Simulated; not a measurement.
# What PBE and PBE0 cost for C2H3AgOS

C2H3AgOS has 8 atoms, and is taken here with a charge of −1 and with spin multiplicity 2. A run at the PBE0-D4/def2-TZVPD level (227 basis functions) took 16 s, on 4 threads of an Arm Neoverse V2, building on an earlier run. Every run below took under a minute.

Neighbour distances include: Ag–S 2.31 Å, Ag–C 2.02 Å, C–S 1.83 Å, C–O 1.13 Å. Single points, run with an electronic-structure code. Settings: def2-TZVPD (227 functions); unrestricted; no search from other starts; core potential; started from an earlier run. Each run used 4 threads of an Arm Neoverse V2.
- PBE-D4: 6.0 s; energy −698.22425 hartree
- r²SCAN-D4: 24 s; energy −698.49426 hartree
- PBE0-D4: 16 s; energy −698.23108 hartree

No ratio to PBE-D4 is drawn for r²SCAN-D4 or PBE0-D4, because of a start from an earlier run. The highest filled level lies above zero in at least one run, where the extra charge is then held only by the finite basis.

The PBE0-D4 run was launched with `dft run in.yaml --threads 4 --pin off --events-out ev --progress --plain --max-ram 3916MiB`.

Each time is the wall time of a single run on a shared host, where other jobs can slow it. The times of the program are those of a development build of December 2026. The results hold for the settings shown, and need not be converged.
